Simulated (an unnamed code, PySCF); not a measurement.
# C4H2F3O at 4 levels of theory: results, times and hardware

C4H2F3O (SMILES FC(F)(F)O[c+]1cc1) has 10 atoms, and is taken here with a charge of +1 and with spin multiplicity 1. A run at the CCSD(T)/def2-SVP level (122 basis functions) finished in 27 s in the unnamed code, on 2 threads of an Intel Xeon at 2.7 GHz.

Neighbour distances: C–F 1.29 to 1.31 Å, C–O 1.28 to 1.47 Å, C–C 1.36 to 1.38 Å, C–H 1.09 Å. Single points, run with the unnamed code. Hardware for each run: 2 threads of an Intel Xeon at 2.7 GHz.

| Method | Basis | Energy (hartree) | Correlation energy (hartree) | Wall time | Notes |
| --- | --- | --- | --- | --- | --- |
| MP2 | def2-TZVPP (276 functions) | −527.24213 | −1.54039 | 9.0 s | 8 frozen orbitals |
| CCSD(T) | def2-SVP (122 functions) | −526.32893 | −1.27051 | 27 s | 8 frozen orbitals |

No cost ratio is given, since the runs differ in settings.

Another geometry was used too. Neighbour distances: C–F 1.29 to 1.31 Å, C–O 1.27 to 1.46 Å, C–C 1.36 to 1.38 Å, C–H 1.09 Å. TDDFT calculation with polarisability, computed with PySCF 2.14.0 (with in-house routines). Settings: def2-SVPD (188 functions); density fitting; continuum solvent, water; B3LYP (6 singlets). Result: lowest singlet excitation 6.99 eV, HOMO–LUMO gap 8.52 eV.

Another geometry was used too. Neighbour distances: C–F 1.30 to 1.32 Å, C–O 1.26 to 1.44 Å, C–C 1.37 to 1.40 Å, C–H 1.07 Å. Single point, computed with the unnamed code. Settings: def2-SVP (122 functions); no search from other starts. r²SCAN-D4 took 2.1 s on 2 threads of an Intel Xeon at 2.7 GHz. Result: energy −527.35469 hartree.

The CCSD(T)/def2-SVP run was launched with `dft run input.yaml --threads 2 --pin off --max-ram 4350MiB --events-out events.jsonl --progress --plain --runs-dir runs`.

Times are wall-clock times, each measured once on a host shared with other jobs, which makes it rough. The times of the unnamed code are those of a development build of December 2026. Unless noted, its times include a search for a lower state from other starts. The results hold for the settings shown, and need not be converged.
